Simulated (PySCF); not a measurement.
# The cost of calculations on C6H12N4

C6H12N4 (SMILES C1N2CN3CN1CN(C2)C3) has 22 atoms, and is taken here as neutral and with spin multiplicity 1. An NMR calculation at the PBE0/pcSseg-1 level (230 basis functions) finished in 53 s in PySCF, on 1 thread of an Arm Neoverse V1. Every run below took under five minutes.

Neighbour distances: C–N 1.46 Å, C–H 1.10 Å. NMR calculations, computed with PySCF 2.14.0 (with in-house routines). Settings: pcSseg-1 (230 functions); density fitting. Each run used 1 thread of an Arm Neoverse V1.
- KT3: 73 s; mean C shielding 104.2 ppm, mean H shielding 26.68 ppm, HOMO–LUMO gap 5.35 eV
- PBE0 (continuum solvent, methanol): 53 s; mean C shielding 108.4 ppm, mean H shielding 26.74 ppm, HOMO–LUMO gap 7.92 eV

No cost ratio is given, since the runs differ in settings.

Times are wall-clock times, each measured once on a host shared with other jobs, which makes it rough. Results belong to these settings; their convergence is not shown here.
